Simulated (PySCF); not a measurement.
# C7H10 at 2 levels of theory: results, times and hardware

C7H10 (SMILES C=C1CCC1=CC) has 17 atoms, and is taken here as neutral and with spin multiplicity 1. An NMR calculation at the PBE0/IGLO-II level (214 basis functions) took 25 s in PySCF, on 1 thread of an Arm Neoverse V2. Every run below took under a minute.

Neighbour distances: C–C 1.32 to 1.54 Å, C–H 1.08 to 1.09 Å. NMR calculations, run with PySCF 2.14.0 (with in-house routines). Settings: density fitting. Each run used 1 thread of an Arm Neoverse V2.
- HSE06 (pcSseg-1, 169 functions): 25 s; mean C shielding 99.7 ppm, mean H shielding 28.48 ppm, HOMO–LUMO gap 4.69 eV
- PBE0 (IGLO-II, 214 functions; continuum solvent, methanol): 25 s; mean C shielding 103.0 ppm, mean H shielding 28.79 ppm, HOMO–LUMO gap 5.45 eV

No cost ratio is given, since the runs differ in settings.

Times are wall-clock times, each measured once on a host shared with other jobs, which makes it rough. The results hold for the settings shown, and need not be converged.
